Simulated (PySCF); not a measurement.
C9H17BrOSe: results and run times by method

C9H17BrOSe (SMILES CCCCC(=CBr)[Se]CCOC) has 29 atoms, and is taken here as neutral and with spin multiplicity 1. An NMR calculation at the PBE0/pcSseg-1 level (337 basis functions) needed 2.7 min in PySCF, on 1 thread of an Arm Neoverse V2. Every run below took under five minutes.

Neighbour distances include: C–Br 1.89 Å, C–Se 1.92 to 1.96 Å, C–O 1.39 to 1.40 Å, C–C 1.34 to 1.53 Å. NMR calculations, computed with PySCF 2.14.0 (with in-house routines). Settings: pcSseg-1 (337 functions); density fitting. Hardware for each run: 1 thread of an Arm Neoverse V2.

Method    Mean C shielding (ppm)  Mean H shielding (ppm)  HOMO–LUMO gap (eV)  Wall time  Notes
PBE0      121.6                   28.84                   5.80                2.7 min    also field gradients and fields on a grid
mPW1PW91  120.7                   28.90                   5.81                2.3 min

No cost ratio is given, since the runs differ in settings.

Times are wall-clock times, each measured once on a host shared with other jobs, which makes it rough. The results hold for the settings shown, and need not be converged.
